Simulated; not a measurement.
How long does r²SCAN take for Hf2TlC?

The system is a crystal of composition Hf2TlC. A run at the r²SCAN level (8 atoms, 12×12×4 k mesh) took 2.1 min, on 2 threads of an Arm Neoverse N1. Every run below took under five minutes.

Cell: 8 atoms, space group P6_3/mmc, edges of 3.329, 3.329 and 14.728 Å, angles of 90°, 90° and 120°, 17.67 Å³ per atom. Single points with forces and stress, run with an electronic-structure code. Settings: no spin polarisation.

Method  Basis        k mesh   Gap (eV)  Pressure (GPa)  Largest force (eV/Å)  Wall time  Hardware                    Notes
PBE     PAW, 420 eV  6×6×2    none      3.1             0.190                 6.5 s      1 thread, Arm Neoverse V2
r²SCAN  PAW, 500 eV  12×12×4  none      0.8             0.056                 2.1 min    2 threads, Arm Neoverse N1  also Bader charges and fields on a grid

No ratio is drawn from the two times, since the runs differ in hardware and settings.

The r²SCAN run was launched with:
    dft run input.yaml --threads 2 --pin off --max-ram 4096MiB --backend cpu --events-out ev --progress --plain --runs-dir out

Each time is the wall time of a single run on a shared host, where other jobs can slow it. The program was a development build of December 2026, and later builds may differ in speed. Results belong to these settings; their convergence is not shown here.
